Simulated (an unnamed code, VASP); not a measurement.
# The cost of calculations on YPO4

The system is a crystal of composition YPO4. A relaxation of cell and atoms at the r²SCAN+rVV10 level (6 atoms, 6×6×4 k mesh) finished in 25 s in the unnamed code, on 2 threads of an Arm Neoverse V2.

Starting cell: 6 atoms, space group P4/mmm, edges of 3.424, 3.424 and 5.238 Å, angles of 90°, 10.23 Å³ per atom. Relaxation of cell and atoms, computed with the unnamed code. Further output: fields on a grid. Settings: plane waves to 500 eV with PAW; a 6×6×4 k mesh; no spin polarisation. r²SCAN+rVV10 took 25 s on 2 threads of an Arm Neoverse V2. Result: relaxed volume 10.26 Å³/atom, no gap.

The cell is the same as at the start above. Single point with forces and stress, computed with VASP 6.6.1. Settings: plane waves to 600 eV with PAW (O, P, Y_sv); a 6×6×4 k mesh; no spin polarisation; PBEsol with 1 MPI rank on an Intel Xeon. Result: no gap, pressure −0.2 GPa, largest force 0.007 eV/Å.

The r²SCAN+rVV10 run was launched with `dft run input.yaml --threads 2 --pin off --max-ram 2211MiB --backend cpu --events-out ev --progress --plain --runs-dir out`.

Times are wall-clock times, each measured once on a host shared with other jobs, which makes it rough. The times of the unnamed code are those of a development build of December 2026. The results hold for the settings shown, and need not be converged.
